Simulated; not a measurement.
# The cost of calculations on Si2H3S2

Si2H3S2 (SMILES [SiH-]1S[SiH2]S1) has 7 atoms, and is taken here with a charge of −1 and with spin multiplicity 1. A run at the CCSD(T)/def2-SVPD level (126 basis functions) needed 6.3 s, on 2 threads of an Intel Xeon Platinum 8488C (Sapphire Rapids). Every run below took under ten seconds.

Neighbour distances: Si–S 2.14 to 2.37 Å, Si–H 1.52 to 1.56 Å. Single points, run with an electronic-structure code. Each one ran with 2 threads of an Intel Xeon Platinum 8488C (Sapphire Rapids).
- PBE0 (def2-TZVPD, 205 functions; also forces): 6.0 s; energy −1376.84194 hartree, HOMO–LUMO gap 4.49 eV
- MP2 (def2-TZVPPD, 249 functions; 20 frozen orbitals): 6.0 s; energy −1375.43649 hartree, correlation energy −0.60147 hartree
- CCSD(T) (def2-SVPD, 126 functions; 20 frozen orbitals): 6.3 s; energy −1374.92686 hartree, correlation energy −0.55800 hartree

No ratio to PBE0/def2-TZVPD is drawn for MP2/def2-TZVPPD or CCSD(T)/def2-SVPD, since the runs differ in settings.

Another geometry was used too. Neighbour distances: Si–S 2.10 to 2.32 Å, Si–H 1.46 to 1.48 Å. Single point, run with an electronic-structure code. Settings: def2-SVPD (126 functions); no search from other starts. r²SCAN-D4 took 1.4 s on 2 threads of an Intel Xeon Platinum 8488C (Sapphire Rapids). Result: energy −1376.78991 hartree, HOMO–LUMO gap 3.02 eV.

The CCSD(T)/def2-SVPD run was launched with `dft run input.yaml --threads 2 --pin off --max-ram 4350MiB --events-out events.jsonl --progress --plain --runs-dir runs`.

Each time is the wall time of a single run on a host shared with other jobs, which makes it rough. The times of the program are those of a development build of December 2026. Unless noted, its times include a search for a lower state from other starts. The results hold for the settings shown, and need not be converged.
